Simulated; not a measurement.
# What PBE and RPA@PBE cost for C4H14GeN2

C4H14GeN2 has 21 atoms, and is taken here as neutral and with spin multiplicity 1. A run at the RPA@PBE/def2-TZVP level (318 basis functions) finished in 12 s, on 4 threads of an AMD EPYC 7B13 (Zen 3), building on an earlier run.

Neighbour distances include: Ge–N 1.84 Å, Ge–C 1.96 Å, C–N 1.45 Å, N–H 1.02 Å. Single points, run with an electronic-structure code. Settings: no search from other starts. Each run used 4 threads of an AMD EPYC 7B13 (Zen 3).

| Method | Basis | Energy (hartree) | Correlation energy (hartree) | HOMO–LUMO gap (eV) | Dipole (D) | Wall time | Notes |
| --- | --- | --- | --- | --- | --- | --- | --- |
| PBE-D4 | def2-TZVP (318 functions) | −2346.82297 | – | 4.76 | 0.98 | 4.4 s | started from an earlier run; also forces |
| B97M-V | def2-TZVP (318 functions) | −2347.08255 | – | 5.26 | – | 14 s | started from an earlier run |
| r²SCAN-D4 | def2-TZVP (318 functions) | −2347.32168 | – | 5.71 | – | 7.0 s | started from an earlier run |
| HF | STO-3G (62 functions) | −2317.08319 | – | 19.42 | – | 0.40 s |  |
| PBE0-D4 | def2-TZVP (318 functions) | −2346.91619 | – | 6.91 | – | 6.5 s | started from an earlier run |
| r²SCAN0-D4 | def2-TZVP (318 functions) | −2347.27815 | – | 7.55 | – | 9.0 s | started from an earlier run |
| ωB97X-V | def2-TZVP (318 functions) | −2347.22642 | – | 11.14 | – | 15 s | started from an earlier run |
| MP2 | def2-TZVP (318 functions) | −2345.37712 | −1.36282 | – | – | 8.0 s | 15 frozen orbitals; started from an earlier run |
| RPA@PBE | def2-TZVP (318 functions) | −2346.14374 | −2.21539 | – | – | 12 s | 15 frozen orbitals; started from an earlier run |

No ratio to PBE-D4/def2-TZVP is drawn for the higher levels, since the runs differ in settings.

The RPA@PBE/def2-TZVP run was launched with `dft run in.yaml --threads 4 --pin off --events-out ev --progress --plain --max-ram 4787MiB`.

Each time is the wall time of a single run on a shared host, where other jobs can slow it. The times of the program are those of a development build of December 2026. The results hold for the settings shown, and need not be converged.
